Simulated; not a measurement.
C10H14Br2O4V at 6 levels of theory: results, times and hardware

C10H14Br2O4V has 31 atoms, and is taken here as neutral and with spin multiplicity 2. A run at the PBE0-D4/def2-TZVP level (659 basis functions) finished in 31 s, on one NVIDIA H100 GPU and 2 threads of an AMD EPYC 7R13 (Zen 3). Every run below took under a minute.

Neighbour distances include: V–Br 2.53 Å, V–O 1.99 Å, C–O 1.28 Å, C–C 1.41 to 1.52 Å. Single points, computed with an electronic-structure code. Settings: def2-TZVP (659 functions); unrestricted; no search from other starts; density fitting. Hardware for each run: one NVIDIA H100 GPU and 2 threads of an AMD EPYC 7R13 (Zen 3).

Method        Energy (hartree)  Wall time  Notes
PBE-D4        −6781.44997       24 s       started from an earlier run
B97M-V        −6781.99478       38 s       started from an earlier run
r²SCAN-D4     −6782.81512       28 s       started from an earlier run
BHLYP-D4      −6782.75752       26 s       started from an earlier run
CAM-B3LYP-D4  −6783.19028       23 s       started from an earlier run
PBE0-D4       −6781.62786       31 s

No ratio to PBE-D4 is drawn for the higher levels, because of different settings or a start from an earlier run. A busy host probably lengthened several of these runs.

The PBE0-D4 run was launched with:
    dft run in.yaml --threads 2 --pin off --events-out ev --progress --plain --max-ram 32768MiB --backend cuda --devices 0, --max-vram 18GiB

Each time is the wall time of a single run on a host shared with other jobs, which makes it rough. Other jobs may have used the GPU too. The program was a development build of December 2026, and later builds may differ in speed. Results belong to these settings; their convergence is not shown here.
